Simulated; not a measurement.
# Si2PN: results and run times by method

Si2PN (SMILES N1=P2=[Si]=[Si]12) has 4 atoms, and is taken here as neutral and with spin multiplicity 3, which need not be its ground state. A run at the r²SCAN-D4/def2-SVP level (68 basis functions) took 5.4 s, on 1 thread of an Arm Neoverse V1. Every run below took under ten seconds.

Neighbour distances: Si–P 2.28 to 2.48 Å, Si–Si 2.38 Å, P–N 1.65 Å, Si–N 1.71 Å. Single points, computed with an electronic-structure code. Settings: unrestricted. Hardware for each run: 1 thread of an Arm Neoverse V1.

| Method | Basis | Energy (hartree) | Wall time | Notes |
| --- | --- | --- | --- | --- |
| r²SCAN-D4 | def2-SVP (68 functions) | −974.54850 | 5.4 s | no search from other starts |
| HF | STO-3G (32 functions) | −961.70296 | 1.7 s |  |

No cost ratio is given, since the runs differ in settings. ⟨S²⟩ of the unrestricted determinant reaches 2.46, against 2.00 for a pure spin state.

The r²SCAN-D4/def2-SVP run was launched with `dft run input.yaml --threads 1 --pin off --max-ram 2610MiB --events-out events.jsonl --progress --plain --runs-dir runs`.

Each time is the wall time of a single run on a shared host, where other jobs can slow it. The times of the program are those of a development build of December 2026. Unless noted, its times include a search for a lower state from other starts. The results hold for the settings shown, and need not be converged.
